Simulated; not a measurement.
# Timings for CeRh2As2: PBE and r²SCAN

The system is a crystal of composition CeRh2As2. A run at the r²SCAN level (10 atoms, 8×8×4 k mesh) needed 4.7 min, on 4 threads of an Intel Xeon 6975P-C (Granite Rapids). Every run below took under five minutes.

Cell: 10 atoms, space group P4/nmm, edges of 4.296, 4.296 and 9.876 Å, angles of 90°, 18.22 Å³ per atom. Single points with forces, stress and populations, computed with an electronic-structure code. Settings: spin-polarised.

| Method | Basis | k mesh | Gap (eV) | Pressure (GPa) | Net moment (μB) | Wall time | Hardware | Notes |
| --- | --- | --- | --- | --- | --- | --- | --- | --- |
| PBE+U | PAW, 420 eV | 3×3×2 | none | 3.7 | 1.93 | 13 s | 8 threads, Arm Neoverse V2 | U = 5 eV on Ce |
| r²SCAN | PAW, 500 eV | 8×8×4 | none | 0.1 | 1.10 | 4.7 min | 4 threads, Intel Xeon 6975P-C (Granite Rapids) | also field gradients |

No cost ratio is given, since the runs differ in hardware and settings.

The r²SCAN run was launched with `dft run input.yaml --threads 4 --pin off --max-ram 10240MiB --backend cpu --events-out ev --progress --plain --runs-dir out`.

Times are wall-clock times, each measured once on a host shared with other jobs, which makes it rough. The times of the program are those of a development build of December 2026. With spin, its times can include a search for a lower state. The 3×3×2 mesh is coarse, and a denser one would cost more. Some runs may not have reached the lowest state. The results hold for the settings shown, and need not be converged.
